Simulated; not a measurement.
# What HF and r²SCAN cost for Al2N2H6Cl2

Al2N2H6Cl2 has 12 atoms, and is taken here as neutral and with spin multiplicity 1. A run at the r²SCAN-D4/def2-SVP level (130 basis functions) needed 3.6 s, on 2 threads of an Arm Neoverse V2.

Neighbour distances include: Al–Cl 2.02 Å, Al–Al 2.68 Å, Al–N 1.77 to 1.97 Å, Al–H 1.54 to 1.80 Å. Single points, run with an electronic-structure code. Each one ran with 2 threads of an Arm Neoverse V2.

| Method | Basis | Energy (hartree) | HOMO–LUMO gap (eV) | Wall time | Notes |
| --- | --- | --- | --- | --- | --- |
| r²SCAN-D4 | def2-SVP (130 functions) | −1517.94245 | 5.54 | 3.6 s | no search from other starts |
| HF | STO-3G (52 functions) | −1498.48270 | – | 0.26 s |  |

No ratio is drawn from the two times, since the runs differ in settings.

The r²SCAN-D4/def2-SVP run was launched with `dft run input.yaml --threads 2 --pin off --max-ram 6090MiB --events-out events.jsonl --progress --plain --runs-dir runs`.

Times are wall-clock times, each measured once on a host shared with other jobs, which makes it rough. The times of the program are those of a development build of December 2026. Unless noted, its times include a search for a lower state from other starts. Results belong to these settings; their convergence is not shown here.
